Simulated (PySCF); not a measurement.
# What BP86 and PBE0 cost for C3H6O

C3H6O (SMILES C[C](C)[O-]) has 10 atoms, and is taken here with a charge of −1 and with spin multiplicity 2. A run at the PBE0-D3(BJ)/ma-def2-TZVP level (176 basis functions) took 9.5 s in PySCF, on 1 thread of an Arm Neoverse V2. Every run below took under a minute.

Neighbour distances: C–O 1.28 Å, C–C 1.51 Å, C–H 1.10 to 1.13 Å. Single points, run with PySCF 2.14.0 (with in-house routines). Settings: ma-def2-TZVP (176 functions); unrestricted; density fitting. Each run used 1 thread of an Arm Neoverse V2.

| Method | Energy (hartree) | Wall time |
| --- | --- | --- |
| BP86-D3(BJ) | −193.21929 | 16 s |
| PBE0-D3(BJ) | −192.97592 | 9.5 s |

At the same numerical settings on the same kind of machine, PBE0-D3(BJ) took about 0.59 times as long as BP86-D3(BJ). A ratio under one can come from fewer iterations or a quieter host. The highest filled level lies above zero in at least one run, where the extra charge is then held only by the finite basis.

Each time is the wall time of a single run on a host shared with other jobs, which makes it rough. The results hold for the settings shown, and need not be converged.
